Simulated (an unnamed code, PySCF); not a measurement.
# C4H4BrCl at 6 levels of theory: results, times and hardware

C4H4BrCl (SMILES C=CC(Br)=CCl) has 10 atoms, and is taken here as neutral and with spin multiplicity 1.

Neighbour distances: C–Br 1.91 Å, C–Cl 1.71 Å, C–C 1.33 to 1.44 Å, C–H 1.08 Å. Single points with forces, run with PySCF 2.14.0. Hardware for each run: 1 thread of an Intel Xeon at 2.7 GHz.

| Method | Basis | Energy (hartree) | Correlation energy (hartree) | HOMO–LUMO gap (eV) | Dipole (D) | Wall time | Notes |
| --- | --- | --- | --- | --- | --- | --- | --- |
| BLYP | 6-31G (84 functions) | −3188.63298 | – | 3.63 | 0.61 | 54 s |  |
| HF | def2-SVP (126 functions) | −3185.08834 | – | 11.42 | 0.58 | 32 s |  |
| B3LYP | 6-31G* (122 functions) | −3188.86495 | – | 5.13 | 0.66 | 84 s | Cartesian functions |
| PBE0 | def2-SVP (126 functions) | −3187.93674 | – | 5.44 | 0.48 | 1.8 min |  |
| MP2 | 6-31G (84 functions) | −3185.76159 | −0.56660 | – | – | 29 s | 18 frozen orbitals |

With matching settings and hardware, MP2/6-31G took about 0.54 times as long as BLYP/6-31G. A ratio under one can come from fewer iterations or a quieter host. No ratio to BLYP/6-31G is drawn for B3LYP/6-31G* or PBE0/def2-SVP, since the runs differ in settings.

Another geometry was used too. Neighbour distances: C–Br 1.92 Å, C–Cl 1.74 Å, C–C 1.34 to 1.46 Å, C–H 1.09 Å. Single points, computed with the unnamed code. Each run used 2 threads of an Intel Xeon at 2.7 GHz.

| Method | Basis | Energy (hartree) | Correlation energy (hartree) | Notes |
| --- | --- | --- | --- | --- |
| MP2 | def2-TZVPP (270 functions) | −3186.84170 | −1.10755 | 18 frozen orbitals |
| CCSD(T) | def2-SVP (126 functions) | −3186.05917 | −0.97138 | 18 frozen orbitals |

The CCSD(T)/def2-SVP run was launched with `dft run input.yaml --threads 2 --pin off --max-ram 4350MiB --events-out events.jsonl --progress --plain --runs-dir runs`.

Times are wall-clock times, each measured once on a shared host, where other jobs can slow it. The results hold for the settings shown, and need not be converged.
